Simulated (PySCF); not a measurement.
The cost of calculations on NaHClF

NaHClF has 4 atoms, and is taken here as neutral and with spin multiplicity 1. An NMR calculation at the PBE0/pcSseg-3 level (228 basis functions) finished in 31 s in PySCF, on 1 thread of an Arm Neoverse N1.

Neighbour distances: Na–Cl 2.48 Å, Na–F 2.23 Å, Na–H 2.21 Å, F–H 0.99 Å. TDDFT calculation with polarisability, run with PySCF 2.14.0 (with in-house routines). Settings: def2-TZVPD (130 functions); density fitting. CAM-B3LYP (6 singlets and 2 triplets) took 11 s on 1 thread of an Arm Neoverse N1. Result: lowest singlet excitation 5.14 eV, HOMO–LUMO gap 7.67 eV.

The geometry is the same as above. NMR calculation with field gradients, computed with PySCF 2.14.0 (with in-house routines). Settings: pcSseg-3 (228 functions); density fitting. PBE0 took 31 s on 1 thread of an Arm Neoverse N1. Result: mean H shielding 19.42 ppm, HOMO–LUMO gap 5.91 eV.

Times are wall-clock times, each measured once on a host shared with other jobs, which makes it rough. Results belong to these settings; their convergence is not shown here.
